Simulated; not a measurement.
# What PBE and PBE0 cost for Cu3H6

Cu3H6 has 9 atoms, and is taken here as neutral and with spin multiplicity 2. A run at the PBE0-D4/def2-TZVPD level (198 basis functions) needed 12 s, on 4 threads of an Arm Neoverse V1, building on an earlier run. Every run below took under a minute.

Neighbour distances: Cu–Cu 2.47 Å, Cu–H 1.51 to 1.71 Å. Single points, run with an electronic-structure code. Settings: def2-TZVPD (198 functions); unrestricted; no search from other starts; started from an earlier run. Each one ran with 4 threads of an Arm Neoverse V1.

| Method | Energy (hartree) | Wall time |
| --- | --- | --- |
| PBE-D4 | −4924.36627 | 8.5 s |
| r²SCAN-D4 | −4925.06183 | 20 s |
| PBE0-D4 | −4924.31324 | 12 s |

No ratio to PBE-D4 is drawn for r²SCAN-D4 or PBE0-D4, because of a start from an earlier run.

The PBE0-D4 run was launched with `dft run in.yaml --threads 4 --pin off --events-out ev --progress --plain --max-ram 3916MiB`.

Each time is the wall time of a single run on a shared host, where other jobs can slow it. The program was a development build of December 2026, and later builds may differ in speed. The results hold for the settings shown, and need not be converged.
